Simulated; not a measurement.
# Ta2SnO7: results and run times by method

The system is a crystal of composition Ta2SnO7. A run at the r²SCAN level (20 atoms, 5×5×5 k mesh) needed 1.7 min, on 2 threads of an Arm Neoverse V2. Every run below took under five minutes.

Starting cell: 20 atoms, space group C2/c, edges of 8.909, 8.909 and 5.548 Å, angles of 91°, 91° and 31.7°, 11.56 Å³ per atom. Relaxation of the atoms, run with an electronic-structure code. Further output: populations and field gradients. Settings: plane waves to 420 eV with PAW; a 5×5×5 k mesh; no spin polarisation. PBE took 4.3 min on 2 threads of an Arm Neoverse V2. Result: gap 0.80 eV.

Cell: 20 atoms, space group C2/c, edges of 8.909, 8.909 and 5.548 Å, angles of 91°, 91° and 31.7°, 11.56 Å³ per atom. Single point with forces, stress, populations and field gradients, run with an electronic-structure code. Settings: plane waves to 500 eV with PAW; a 5×5×5 k mesh; no spin polarisation. r²SCAN took 1.7 min on 2 threads of an Arm Neoverse V2. Result: gap 1.23 eV, pressure −9.5 GPa, largest force 0.368 eV/Å.

The r²SCAN run was launched with `dft run input.yaml --threads 2 --pin off --max-ram 5120MiB --backend cpu --events-out ev --progress --plain --runs-dir out`.

Times are wall-clock times, each measured once on a shared host, where other jobs can slow it. The program was a development build of December 2026, and later builds may differ in speed. Gaps are read on the k mesh, which can miss the band edges. The results hold for the settings shown, and need not be converged.
